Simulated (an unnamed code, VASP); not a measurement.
How long does HSE06 take for Si4C4?

The system is a slab of composition Si4C4. A run at the HSE06 level (8 atoms, 3×3×1 k mesh) finished in 69 s in the unnamed code, on 4 threads of an Intel Xeon Platinum 8259CL (Cascade Lake).

Cell: 8 atoms, edges of 6.160, 6.160 and 19.600 Å, angles of 90°, 90° and 120°. Single points with fields on a grid, run with the unnamed code. Settings: no spin polarisation. Hardware for each run: 4 threads of an Intel Xeon Platinum 8259CL (Cascade Lake).

Method        Basis                         k mesh  Gap (eV)  Largest force (eV/Å)  Wall time  Notes
PBE           PAW (an earlier set), 420 eV  6×6×1   2.58      0.086                 5.3 s      also forces
r²SCAN+rVV10  PAW (an earlier set), 500 eV  6×6×1   2.85      0.093                 79 s       also forces
HSE06         PAW (an earlier set), 420 eV  3×3×1   3.37      –                     69 s

No ratio to PBE is drawn for r²SCAN+rVV10 or HSE06, since the runs differ in settings.

Another structure of this composition, at the start: 8 atoms, edges of 3.075, 5.048 and 19.551 Å, angles of 90°. Relaxation of the atoms, run with VASP 6.6.1. Settings: plane waves to 520 eV with PAW (C, Si); an 8×5×1 k mesh; no spin polarisation. r²SCAN result: gap 1.53 eV.

The HSE06 run was launched with:
    dft run input.yaml --threads 4 --pin off --max-ram 10240MiB --backend cpu --events-out ev --progress --plain --runs-dir out

Times are wall-clock times, each measured once on a host shared with other jobs, which makes it rough. The unnamed code was a development build of December 2026, and later builds may differ in speed. Gaps lie between the cell's highest filled and lowest empty level on the k mesh. The results hold for the settings shown, and need not be converged.
